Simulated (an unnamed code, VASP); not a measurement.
How long does r²SCAN take for Cs2LiI3?

The system is a periodic cell of composition Cs2LiI3. A relaxation of cell and atoms at the r²SCAN+rVV10 level (6 atoms, 6×6×2 k mesh) needed 1.8 min in the unnamed code, on 2 threads of an Intel Xeon 6975P-C (Granite Rapids).

Starting cell: 6 atoms, edges of 4.608, 4.829 and 12.971 Å, angles of 90°, 89.9° and 90°, 48.11 Å³ per atom. Relaxation of cell and atoms, computed with the unnamed code. Settings: plane waves to 500 eV with PAW; a 6×6×2 k mesh; no spin polarisation. r²SCAN+rVV10 took 1.8 min on 2 threads of an Intel Xeon 6975P-C (Granite Rapids). Result: relaxed volume 48.64 Å³/atom, gap 3.87 eV.

The cell is the same as at the start above. Single point with forces and stress, run with VASP 6.6.1. Settings: plane waves to 750 eV with PAW (Cs_sv, I, Li_sv); a 4×4×2 k mesh; no spin polarisation; PBEsol. Result: gap 3.41 eV, pressure 0.0 GPa, largest force 0.006 eV/Å.

The r²SCAN+rVV10 run was launched with:
    dft run input.yaml --threads 2 --pin off --max-ram 2211MiB --backend cpu --events-out ev --progress --plain --runs-dir out

Each time is the wall time of a single run on a host shared with other jobs, which makes it rough. The unnamed code was a development build of December 2026, and later builds may differ in speed. Gaps are read on the k mesh, which can miss the band edges. Results belong to these settings; their convergence is not shown here.
